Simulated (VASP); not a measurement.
# What PBE and r²SCAN cost for Cd16Se15S

The system is a supercell of composition Cd16Se15S. A run at the r²SCAN level (32 atoms, 3×3×2 k mesh) finished in 5.0 min in VASP, on one NVIDIA H100 GPU and 4 MPI ranks on an AMD EPYC 7R13 (Zen 3).

Cell: 32 atoms, edges of 8.600, 8.600 and 14.040 Å, angles of 90°, 90° and 120°, 28.10 Å³ per atom. Single points with forces and stress, run with VASP 6.6.1. Settings: a 3×3×2 k mesh; no spin polarisation.
- PBE (plane waves to 520 eV with PAW (Cd, S, Se)): 21 min with 1 MPI rank on an Intel Xeon; gap 0.67 eV, pressure 2.8 GPa, largest force 0.024 eV/Å
- r²SCAN (plane waves to 440 eV with PAW (Cd, S, Se); also field gradients): 5.0 min on one NVIDIA H100 GPU and 4 MPI ranks on an AMD EPYC 7R13 (Zen 3); gap 1.15 eV, pressure 1.1 GPa, largest force 0.026 eV/Å

No cost ratio is given, since the runs differ in hardware and settings. The time of r²SCAN includes a first step with PBE, which took 2.0 min. A busy host probably lengthened the run of r²SCAN.

Each step of the r²SCAN run was launched with `mpirun -np 4 vasp_std > vasp.out`.

Each time is the wall time of a single run on a host shared with other jobs, which makes it rough. Other jobs may have used the GPU too. Gaps lie between the cell's highest filled and lowest empty level on the k mesh. Results belong to these settings; their convergence is not shown here.
